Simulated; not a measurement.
# What PBE and CCSD(T) cost for AsHSe

AsHSe has 3 atoms, and is taken here with a charge of +1 and with spin multiplicity 2. A run at the CCSD(T)/def2-QZVPP level (208 basis functions) took 25 min, on 1 thread of an Intel Xeon Platinum 8375C (Ice Lake).

Neighbour distances: As–Se 2.34 Å, Se–H 1.47 Å. Single points, computed with an electronic-structure code. Settings: def2-QZVPP (208 functions). Each run used 1 thread of an Intel Xeon Platinum 8375C (Ice Lake).

| Method | Energy (hartree) | Correlation energy (hartree) | Wall time | Notes |
| --- | --- | --- | --- | --- |
| BLYP | −4637.92036 | – | 12 s | unrestricted |
| PBE | −4637.12726 | – | 13 s | unrestricted |
| B97M-V | −4636.95300 | – | 47 s | unrestricted |
| r²SCAN | −4637.78892 | – | 24 s | unrestricted |
| HF | −4634.44372 | – | 56 s | unrestricted |
| B3LYP | −4637.89275 | – | 16 s | unrestricted |
| PBE0 | −4637.25368 | – | 16 s | unrestricted |
| ωB97M-V | −4637.54274 | – | 94 s | unrestricted |
| B2PLYP | −4636.98678 | – | 37 s | 28 frozen orbitals; unrestricted |
| CCSD(T) | −4634.74241 | −0.31462 | 25 min | 28 frozen orbitals; restricted open-shell |

No ratio to PBE is drawn for the higher levels, because of different settings or searches for a lower state. ⟨S²⟩ of the unrestricted determinant reaches 1.43, against 0.75 for a pure spin state.

The CCSD(T) run was launched with `dft run in.yaml --threads 1 --pin off --events-out ev --progress --plain --max-ram 2393MiB`.

Each time is the wall time of a single run on a host shared with other jobs, which makes it rough. The times of the program are those of a development build of December 2026. Unless noted, its times include a search for a lower state from other starts. The results hold for the settings shown, and need not be converged.
